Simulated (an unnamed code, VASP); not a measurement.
# How long does r²SCAN take for K2SrS2?

The system is a crystal of composition K2SrS2. A relaxation of cell and atoms at the r²SCAN+rVV10 level (5 atoms, 6×6×6 k mesh) needed 3.3 min in the unnamed code, on 2 threads of an Arm Neoverse V1.

Starting cell: 5 atoms, space group R-3m, edges of 11.521 Å, angles of 22.6°, 39.70 Å³ per atom. Relaxation of cell and atoms, computed with the unnamed code. Settings: plane waves to 500 eV with PAW; a 6×6×6 k mesh; no spin polarisation. r²SCAN+rVV10 took 3.3 min on 2 threads of an Arm Neoverse V1. Result: relaxed volume 35.89 Å³/atom, gap 1.36 eV.

The cell is the same as at the start above. Single point with forces, stress and fields on a grid, run with VASP 6.6.1. Settings: plane waves to 500 eV with PAW (K_sv, S, Sr_sv); a 6×6×6 k mesh; no spin polarisation. PBEsol result: gap 0.97 eV, pressure 0.1 GPa, largest force 0.018 eV/Å.

The r²SCAN+rVV10 run was launched with `dft run input.yaml --threads 2 --pin off --max-ram 2211MiB --backend cpu --events-out ev --progress --plain --runs-dir out`.

Each time is the wall time of a single run on a host shared with other jobs, which makes it rough. The times of the unnamed code are those of a development build of December 2026. Gaps are read on the k mesh, which can miss the band edges. Results belong to these settings; their convergence is not shown here.
